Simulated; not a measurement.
# C4H5BrGeO at 3 levels of theory: results, times and hardware

C4H5BrGeO (SMILES BrC1=CC=[CH][GeH2][O]1) has 12 atoms, and is taken here as neutral and with spin multiplicity 1. A run at the CCSD(T)/def2-SVP level (159 basis functions) needed 77 s, on 4 threads of an Arm Neoverse V1. Every run below took under five minutes.

Neighbour distances include: C–Br 1.91 Å, Ge–O 1.86 Å, Ge–C 1.92 Å, C–O 1.31 Å. Single points, run with an electronic-structure code. Each one ran with 4 threads of an Arm Neoverse V1.
- MP2 (def2-TZVPP, 321 functions; 23 frozen orbitals): 16 s; energy −4878.48629 hartree, correlation energy −1.39105 hartree
- CCSD(T) (def2-SVP, 159 functions; 23 frozen orbitals): 77 s; energy −4877.48218 hartree, correlation energy −1.23089 hartree

No ratio is drawn from the two times, since the runs differ in settings.

Another geometry was used too. Neighbour distances include: C–Br 1.91 Å, Ge–O 1.82 Å, Ge–C 1.94 Å, C–O 1.31 Å. Single point, computed with an electronic-structure code. Settings: def2-SVP (159 functions); no search from other starts. r²SCAN-D4 took 3.3 s on 4 threads of an Arm Neoverse V1. Result: energy −4880.91579 hartree.

The CCSD(T)/def2-SVP run was launched with `dft run input.yaml --threads 4 --pin off --max-ram 7830MiB --events-out events.jsonl --progress --plain --runs-dir runs`.

Each time is the wall time of a single run on a host shared with other jobs, which makes it rough. The times of the program are those of a development build of December 2026. Unless noted, its times include a search for a lower state from other starts. The results hold for the settings shown, and need not be converged.
